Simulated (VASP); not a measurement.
# The cost of calculations on Ni2SeF2

The system is a crystal of composition Ni2SeF2. A run at the r²SCAN level (5 atoms, 8×8×6 k mesh) needed 17 min in VASP, with 1 MPI rank on an Intel Xeon.

Cell: 5 atoms, space group P4/mmm, edges of 3.692, 3.692 and 5.307 Å, angles of 90°, 14.47 Å³ per atom. Single points with forces, stress and populations, computed with VASP 6.6.1. Settings: an 8×8×6 k mesh; spin-polarised.

| Method | Basis | Gap (eV) | Pressure (GPa) | Net moment (μB) | Wall time | Hardware |
| --- | --- | --- | --- | --- | --- | --- |
| PBE | PAW (F, Ni, Se), 600 eV | none | 0.0 | 1.64 | 8.8 min | 1 MPI rank, AMD EPYC (Zen 5) |
| r²SCAN | PAW (F, Ni, Se), 660 eV | none | 2.2 | 3.26 | 17 min | 1 MPI rank, Intel Xeon |

No cost ratio is given, since the runs differ in hardware and settings. The time of r²SCAN includes a first step with PBE, which took 5.0 min.

Each step of the r²SCAN run was launched with `mpirun -np 1 vasp_std > vasp.out`.

Times are wall-clock times, each measured once on a shared host, where other jobs can slow it. Results belong to these settings; their convergence is not shown here.
